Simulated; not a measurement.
# BaCa3 at 2 levels of theory: results, times and hardware

The system is a crystal of composition BaCa3. A relaxation of cell and atoms at the r²SCAN level (4 atoms, 12×12×12 k mesh) took 6.8 min, on 1 thread of an Arm Neoverse V1. Every run below took under ten minutes.

Starting cell: 4 atoms, space group R-3m, edges of 13.326 Å, angles of 17.3°, 45.89 Å³ per atom. Relaxations of cell and atoms, run with an electronic-structure code. Settings: a 12×12×12 k mesh; no spin polarisation. Hardware for each run: 1 thread of an Arm Neoverse V1.

| Method | Basis | Relaxed volume (Å³/atom) | Gap (eV) | Wall time |
| --- | --- | --- | --- | --- |
| PBE | PAW, 420 eV | 46.48 | none | 3.1 min |
| r²SCAN | PAW, 500 eV | 47.41 | none | 6.8 min |

No ratio is drawn from the two times, since the runs differ in settings.

The r²SCAN run was launched with `dft run input.yaml --threads 1 --pin off --max-ram 3072MiB --backend cpu --events-out ev --progress --plain --runs-dir out`.

Each time is the wall time of a single run on a host shared with other jobs, which makes it rough. The times of the program are those of a development build of December 2026. Results belong to these settings; their convergence is not shown here.
